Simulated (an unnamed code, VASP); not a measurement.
Ta3 at 2 levels of theory: results, times and hardware

The system is a slab of composition Ta3. A run at the r²SCAN level (3 atoms, 10×10×1 k mesh) took 16 s in the unnamed code, on 1 thread of an Intel Xeon 6975P-C (Granite Rapids).

Starting cell: 3 atoms, edges of 4.695, 4.695 and 17.916 Å, angles of 90°, 90° and 120°. Relaxation of the atoms, run with VASP 6.6.1. Settings: plane waves to 450 eV with PAW (Ta_pv); a 9×9×1 k mesh; no spin polarisation. PBE result: no gap.

Another structure of this composition: 3 atoms, edges of 4.675, 4.675 and 17.909 Å, angles of 90°, 90° and 120°. Single point with forces and stress, computed with the unnamed code. Settings: plane waves to 500 eV with PAW; a 10×10×1 k mesh; no spin polarisation. r²SCAN took 16 s on 1 thread of an Intel Xeon 6975P-C (Granite Rapids). Result: no gap.

The r²SCAN run was launched with:
    dft run input.yaml --threads 1 --pin off --max-ram 3584MiB --backend cpu --events-out ev --progress --plain --runs-dir out

Each time is the wall time of a single run on a host shared with other jobs, which makes it rough. The unnamed code was a development build of December 2026, and later builds may differ in speed. The results hold for the settings shown, and need not be converged.
